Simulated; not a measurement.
# How long does r²SCAN take for TiSiH3OF3?

TiSiH3OF3 has 9 atoms, and is taken here as neutral and with spin multiplicity 3, which need not be its ground state. A run at the r²SCAN-D4/def2-SVP level (120 basis functions) took 8.4 s, on 2 threads of an Arm Neoverse V1. Every run below took under ten seconds.

Neighbour distances include: Ti–Si 2.58 Å, Ti–F 1.73 to 1.74 Å, Ti–O 1.96 Å, Si–O 1.60 Å. Single points, computed with an electronic-structure code. Settings: unrestricted. Each one ran with 2 threads of an Arm Neoverse V1.
- r²SCAN-D4 (def2-SVP, 120 functions; no search from other starts): 8.4 s; energy −1514.94973 hartree
- HF (STO-3G, 50 functions): 2.4 s; energy −1495.29363 hartree

No ratio is drawn from the two times, since the runs differ in settings.

The r²SCAN-D4/def2-SVP run was launched with `dft run input.yaml --threads 2 --pin off --max-ram 5220MiB --events-out events.jsonl --progress --plain --runs-dir runs`.

Each time is the wall time of a single run on a host shared with other jobs, which makes it rough. The times of the program are those of a development build of December 2026. Unless noted, its times include a search for a lower state from other starts. The results hold for the settings shown, and need not be converged.
